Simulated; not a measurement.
# LiMnF4: results and run times by method

The system is a crystal of composition LiMnF4. A run at the r²SCAN level (6 atoms, 8×8×12 k mesh) took 95 s, on 1 thread of an AMD EPYC 7B13 (Zen 3). Every run below took under five minutes.

Cell: 6 atoms, space group Cmmm, edges of 4.505, 4.505 and 3.107 Å, angles of 90°, 90° and 92.5°, 10.50 Å³ per atom. Single points with forces, stress and populations, computed with an electronic-structure code. Settings: spin-polarised.
- LDA (plane waves to 420 eV with PAW; 10×10×12 mesh; also analysis of states): 3.3 min on 2 threads of an Arm Neoverse N1; no gap, pressure −5.3 GPa, largest force 0.442 eV/Å, net moment 4.00 μB
- PBE (plane waves to 420 eV with PAW; 8×8×12 mesh; also fields on a grid): 40 s on 1 thread of an AMD EPYC 7B13 (Zen 3); gap 0.16 eV, pressure 5.1 GPa, largest force 0.129 eV/Å, net moment 4.00 μB
- r²SCAN (plane waves to 500 eV with PAW; 8×8×12 mesh): 95 s on 1 thread of an AMD EPYC 7B13 (Zen 3); gap 0.76 eV, pressure 0.3 GPa, largest force 0.183 eV/Å, net moment 4.00 μB

No ratio to PBE is drawn for r²SCAN, since the runs differ in settings.

The r²SCAN run was launched with `dft run input.yaml --threads 1 --pin off --max-ram 2560MiB --backend cpu --events-out ev --progress --plain --runs-dir out`.

Each time is the wall time of a single run on a host shared with other jobs, which makes it rough. The times of the program are those of a development build of December 2026. With spin, its times can include a search for a lower state. Gaps are read on the k mesh, which can miss the band edges. Some runs may not have reached the lowest state. The results hold for the settings shown, and need not be converged.
